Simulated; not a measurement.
# Si62C at 2 levels of theory: results, times and hardware

The system is a supercell of composition Si62C with a charge of +1 per cell. A run at the HSE06 level (63 atoms, 1×1×1 shifted k mesh) took 35 s, on one NVIDIA H100 GPU and 4 threads of an AMD EPYC 7R13 (Zen 3).

Cell: 63 atoms, edges of 10.866 Å, angles of 90°, 20.36 Å³ per atom. Single point with forces, populations and analysis of states, run with an electronic-structure code. Settings: plane waves to 420 eV with PAW; a 1×1×1 shifted k mesh; spin-polarised; symmetry off. HSE06 took 35 s on one NVIDIA H100 GPU and 4 threads of an AMD EPYC 7R13 (Zen 3). Result: largest force 0.267 eV/Å.

At one k point in this cell, the results of HSE06 may be off.

Starting cell: 63 atoms, edges of 10.866 Å, angles of 90°, 20.36 Å³ per atom. Its atoms' positions may differ from those above. Relaxation of the atoms, computed with an electronic-structure code. Further output: populations. Settings: plane waves to 420 eV with PAW; a 1×1×1 shifted k mesh; spin-polarised; symmetry off. PBEsol took 6.2 s on one NVIDIA H100 GPU and 4 threads of an AMD EPYC 7R13 (Zen 3). Result: gap 0.30 eV, net moment 1.00 μB.

The HSE06 run was launched with `dft run in.yaml --threads 4 --pin off --max-ram 42750MiB --runs-dir r --events-out ev --progress --plain --backend cuda --devices 0, --max-vram 37GiB`.

Times are wall-clock times, each measured once on a shared host, where other jobs can slow it. Other jobs may have used the GPU too. The program was a development build of December 2026, and later builds may differ in speed. With spin, its times can include a search for a lower state. Gaps lie between the cell's highest filled and lowest empty level on the k mesh. The results hold for the settings shown, and need not be converged.
